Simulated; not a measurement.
# C6H4Cl2: results and run times by method

C6H4Cl2 (SMILES C=C1C=C(Cl)C1=CCl) has 12 atoms, and is taken here as neutral and with spin multiplicity 1. A run at the r²SCAN-D4/def2-SVP level (140 basis functions) took 2.3 s, on 4 threads of an Arm Neoverse V1. Every run below took under ten seconds.

Neighbour distances: C–Cl 1.69 to 1.72 Å, C–C 1.32 to 1.50 Å, C–H 1.07 to 1.08 Å. Single points, run with an electronic-structure code. Each one ran with 4 threads of an Arm Neoverse V1.

| Method | Basis | Energy (hartree) | Wall time | Notes |
| --- | --- | --- | --- | --- |
| r²SCAN-D4 | def2-SVP (140 functions) | −1150.69440 | 2.3 s | no search from other starts |
| HF | STO-3G (52 functions) | −1135.76363 | 0.20 s |  |

No cost ratio is given, since the runs differ in settings.

The r²SCAN-D4/def2-SVP run was launched with `dft run input.yaml --threads 4 --pin off --max-ram 7830MiB --events-out events.jsonl --progress --plain --runs-dir runs`.

Times are wall-clock times, each measured once on a shared host, where other jobs can slow it. The times of the program are those of a development build of December 2026. Unless noted, its times include a search for a lower state from other starts. The results hold for the settings shown, and need not be converged.
